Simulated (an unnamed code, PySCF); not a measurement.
# C4H10N: results and run times by method

C4H10N (SMILES C=C(C)C[NH3+]) has 15 atoms, and is taken here with a charge of +1 and with spin multiplicity 1. A run at the CCSD(T)/def2-SVP level (120 basis functions) needed 21 s in the unnamed code, on 2 threads of an Intel Xeon at 2.7 GHz.

Neighbour distances: C–N 1.51 Å, C–C 1.34 to 1.51 Å, N–H 1.03 Å, C–H 1.09 to 1.10 Å. Single points, computed with the unnamed code. Each run used 2 threads of an Intel Xeon at 2.7 GHz.

| Method | Basis | Energy (hartree) | Correlation energy (hartree) | Wall time | Notes |
| --- | --- | --- | --- | --- | --- |
| MP2 | def2-TZVPP (295 functions) | −212.47032 | −0.88658 | 13 s | 5 frozen orbitals |
| CCSD(T) | def2-SVP (120 functions) | −212.16393 | −0.81542 | 21 s | 5 frozen orbitals |

No ratio is drawn from the two times, since the runs differ in settings.

Another geometry was used too. Neighbour distances: C–N 1.51 Å, C–C 1.34 to 1.50 Å, N–H 1.03 Å, C–H 1.09 to 1.11 Å. Single point, computed with PySCF 2.14.0 (with in-house routines). Settings: def2-TZVP (215 functions); density fitting; ωB97X-D3(BJ). Result: energy −213.12240 hartree, HOMO–LUMO gap 11.28 eV.

Another geometry was used too. Neighbour distances: C–N 1.49 Å, C–C 1.32 to 1.51 Å, N–H 1.03 Å, C–H 1.07 to 1.09 Å. Single point, run with the unnamed code. Settings: def2-SVP (120 functions); no search from other starts. r²SCAN-D4 took 2.4 s on 2 threads of an Intel Xeon at 2.7 GHz. Result: energy −212.64033 hartree.

The CCSD(T)/def2-SVP run was launched with `dft run input.yaml --threads 2 --pin off --max-ram 4350MiB --events-out events.jsonl --progress --plain --runs-dir runs`.

Each time is the wall time of a single run on a shared host, where other jobs can slow it. The times of the unnamed code are those of a development build of December 2026. Unless noted, its times include a search for a lower state from other starts. Results belong to these settings; their convergence is not shown here.
